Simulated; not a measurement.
# Timings for CH9FSeSi3: r²SCAN, CCSD(T) and more

CH9FSeSi3 (SMILES F[SiH2]C[SiH2][Se][SiH3]) has 15 atoms, and is taken here as neutral and with spin multiplicity 1. A run at the CCSD(T)/def2-SVP level (159 basis functions) took 41 s, on 4 threads of an Arm Neoverse V2. Every run below took under a minute.

Neighbour distances include: Si–Se 2.29 to 2.30 Å, Si–F 1.63 Å, Si–C 1.87 to 1.88 Å, Si–H 1.49 Å. Single points, run with an electronic-structure code. Each one ran with 4 threads of an Arm Neoverse V2.

| Method | Basis | Energy (hartree) | Correlation energy (hartree) | Wall time | Notes |
| --- | --- | --- | --- | --- | --- |
| MP2 | def2-TZVPP (362 functions) | −3410.49164 | −1.07578 | 13 s | 26 frozen orbitals |
| CCSD(T) | def2-SVP (159 functions) | −3409.58650 | −0.95689 | 41 s | 26 frozen orbitals |

No ratio is drawn from the two times, since the runs differ in settings.

Another geometry was used too. Neighbour distances include: Si–Se 2.27 to 2.30 Å, Si–F 1.61 Å, Si–C 1.89 to 1.90 Å, Si–H 1.45 to 1.46 Å. Single point, computed with an electronic-structure code. Settings: def2-SVP (159 functions); no search from other starts. r²SCAN-D4 took 2.6 s on 4 threads of an Arm Neoverse V2. Result: energy −3412.67731 hartree.

The CCSD(T)/def2-SVP run was launched with `dft run input.yaml --threads 4 --pin off --max-ram 7830MiB --events-out events.jsonl --progress --plain --runs-dir runs`.

Each time is the wall time of a single run on a shared host, where other jobs can slow it. The times of the program are those of a development build of December 2026. Unless noted, its times include a search for a lower state from other starts. Results belong to these settings; their convergence is not shown here.
